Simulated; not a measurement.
How long does RPA@PBE take for Zn8H22O8?

Zn8H22O8 has 38 atoms, and is taken here as neutral and with spin multiplicity 1. A run at the RPA@PBE/def2-SVP level (470 basis functions) finished in 11 s, on one NVIDIA H100 GPU and 2 threads of an AMD EPYC 7R13 (Zen 3), building on an earlier run. Every run below took under a minute.

Neighbour distances: Zn–Zn 2.63 to 2.68 Å, Zn–O 2.01 to 2.32 Å, Zn–H 1.56 to 1.74 Å, O–H 0.97 to 1.04 Å. Single points, run with an electronic-structure code. Settings: no search from other starts. Each one ran with one NVIDIA H100 GPU and 2 threads of an AMD EPYC 7R13 (Zen 3).

Method     Basis                      Energy (hartree)  Correlation energy (hartree)  HOMO–LUMO gap (eV)  Wall time  Notes
PBE-D4     def2-SVP (470 functions)   −14845.10742      –                             4.37                8.0 s      density fitting; started from an earlier run
r²SCAN-D4  def2-TZVP (764 functions)  −14850.34381      –                             4.79                14 s       density fitting; started from an earlier run
HF         STO-3G (206 functions)     −14660.66603      –                             5.73                17 s
B3LYP-D4   def2-TZVP (764 functions)  −14851.19794      –                             5.81                9.0 s      density fitting; started from an earlier run
PBE0-D4    def2-SVP (470 functions)   −14845.35000      –                             6.47                7.5 s      density fitting; started from an earlier run
MP2        def2-SVP (470 functions)   −14836.09718      −4.17916                      –                   8.0 s      80 frozen orbitals; started from an earlier run
RPA@PBE    def2-SVP (470 functions)   −14837.43875      −5.81412                      –                   11 s       80 frozen orbitals; started from an earlier run

No ratio to PBE-D4/def2-SVP is drawn for the higher levels, because of different settings or a start from an earlier run.

The RPA@PBE/def2-SVP run was launched with:
    dft run in.yaml --threads 2 --pin off --events-out ev --progress --plain --max-ram 32768MiB --backend cuda --devices 0, --max-vram 18GiB

Times are wall-clock times, each measured once on a shared host, where other jobs can slow it. Other jobs may have used the GPU too. The program was a development build of December 2026, and later builds may differ in speed. Results belong to these settings; their convergence is not shown here.
